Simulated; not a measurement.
# WTeO6: results and run times by method

The system is a crystal of composition WTeO6. A run at the HSE06 level (8 atoms, 4×4×4 k mesh) took 7.0 min, on 4 threads of an Intel Xeon at 2.5 GHz (Skylake/Cascade Lake).

Cell: 8 atoms, space group R-3, edges of 5.261 Å, angles of 57.6°, 12.16 Å³ per atom. Single points with forces, stress and bands on a path, run with an electronic-structure code. Settings: no spin polarisation. Each one ran with 4 threads of an Intel Xeon at 2.5 GHz (Skylake/Cascade Lake).
- PBE (plane waves to 420 eV with PAW; 6×6×6 mesh; also fields on a grid): 9.6 s; gap 2.03 eV, pressure 7.8 GPa, largest force 0.294 eV/Å
- r²SCAN (plane waves to 500 eV with PAW; 6×6×6 mesh): 13 s; gap 2.42 eV, pressure 0.0 GPa, largest force 0.004 eV/Å
- HSE06 (plane waves to 420 eV with PAW; 4×4×4 mesh): 7.0 min; gap 3.39 eV, pressure −2.8 GPa, largest force 0.213 eV/Å
- PBE0 (plane waves to 420 eV with PAW; 4×4×4 mesh): 5.9 min; gap 4.14 eV, pressure −2.9 GPa, largest force 0.210 eV/Å

No ratio to PBE is drawn for r²SCAN, HSE06 or PBE0, since the runs differ in settings.

Starting cell: 8 atoms, space group R-3, edges of 5.327 Å, angles of 58.1°, 12.77 Å³ per atom. Relaxation of cell and atoms, run with an electronic-structure code. Settings: plane waves to 500 eV with PAW; a 6×6×6 k mesh; no spin polarisation. r²SCAN took 58 s on 4 threads of an Intel Xeon at 2.5 GHz (Skylake/Cascade Lake). Result: relaxed volume 12.16 Å³/atom, gap 2.42 eV.

The HSE06 run was launched with `dft run input.yaml --threads 4 --pin off --max-ram 5529MiB --backend cpu --events-out ev --progress --plain --runs-dir out`.

Each time is the wall time of a single run on a host shared with other jobs, which makes it rough. The times of the program are those of a development build of December 2026. Gaps are read on the k mesh, which can miss the band edges. Results belong to these settings; their convergence is not shown here.
